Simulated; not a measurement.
# The cost of calculations on AlGeSi2H11O3

AlGeSi2H11O3 has 18 atoms, and is taken here as neutral and with spin multiplicity 1. A run at the CCSD(T)/def2-TZVPP level (421 basis functions) took 25 s, on one NVIDIA H100 GPU and 4 threads of an AMD EPYC 7R13 (Zen 3).

Neighbour distances include: Ge–O 1.77 Å, Si–O 1.62 Å, Al–O 1.67 Å, Ge–H 1.54 Å. No bond of normal length joins AlGeSi2H9O3 and H2, which come within 2.62 Å. The geometry need not be a minimum. Single points, computed with an electronic-structure code.

| Method | Basis | Energy (hartree) | Correlation energy (hartree) | HOMO–LUMO gap (eV) | Wall time | Hardware | Notes |
| --- | --- | --- | --- | --- | --- | --- | --- |
| BLYP-D4 | def2-TZVPP (421 functions) | −3131.10832 | – | – | 2.5 s | 1 × NVIDIA H100 + 4 threads, AMD EPYC 7R13 (Zen 3) |  |
| PBE-D4 | def2-TZVPP (421 functions) | −3130.06235 | – | – | 3.7 s | 1 × NVIDIA H100 + 4 threads, AMD EPYC 7R13 (Zen 3) |  |
| B97M-V | def2-TZVPP (421 functions) | −3130.42153 | – | – | 6.5 s | 1 × NVIDIA H100 + 4 threads, AMD EPYC 7R13 (Zen 3) |  |
| r²SCAN-D4 | def2-TZVPP (421 functions) | −3130.88311 | – | – | 4.2 s | 1 × NVIDIA H100 + 4 threads, AMD EPYC 7R13 (Zen 3) |  |
| HF | STO-3G (71 functions) | −3090.05215 | – | – | 0.55 s | 4 threads, AMD EPYC 7R13 (Zen 3) |  |
| B3LYP-D4 | def2-TZVPP (421 functions) | −3131.23248 | – | – | 3.5 s | 1 × NVIDIA H100 + 4 threads, AMD EPYC 7R13 (Zen 3) |  |
| PBE0-D4 | def2-TZVPP (421 functions) | −3130.21024 | – | 7.61 | 6.0 s | 1 × NVIDIA H100 + 4 threads, AMD EPYC 7R13 (Zen 3) |  |
| ωB97M-V | def2-TZVPP (421 functions) | −3130.81549 | – | – | 6.0 s | 1 × NVIDIA H100 + 4 threads, AMD EPYC 7R13 (Zen 3) |  |
| PBE-QIDH | def2-TZVPP (421 functions) | −3129.60044 | – | – | 6.5 s | 1 × NVIDIA H100 + 4 threads, AMD EPYC 7R13 (Zen 3) | 27 frozen orbitals |
| MP2 | def2-QZVPP (800 functions) | −3128.29736 | −1.66056 | – | 7.0 s | 1 × NVIDIA H100 + 4 threads, AMD EPYC 7R13 (Zen 3) | 27 frozen orbitals |
| RPA@PBE | def2-TZVPP (421 functions) | −3128.62262 | −2.18481 | – | 7.0 s | 1 × NVIDIA H100 + 4 threads, AMD EPYC 7R13 (Zen 3) | 27 frozen orbitals |
| CCSD(T) | def2-TZVPP (421 functions) | −3127.97672 | −1.42138 | – | 25 s | 1 × NVIDIA H100 + 4 threads, AMD EPYC 7R13 (Zen 3) | 27 frozen orbitals |

No ratio to PBE-D4/def2-TZVPP is drawn for the higher levels, because of different settings or a GPU on a shared host.

The CCSD(T)/def2-TZVPP run was launched with `dft run in.yaml --threads 4 --pin off --events-out ev --progress --plain --max-ram 66560MiB --backend cuda --devices 0, --max-vram 37GiB`.

Times are wall-clock times, each measured once on a host shared with other jobs, which makes it rough. Other jobs may have used the GPU too. The times of the program are those of a development build of December 2026. Unless noted, its times include a search for a lower state from other starts. The results hold for the settings shown, and need not be converged.
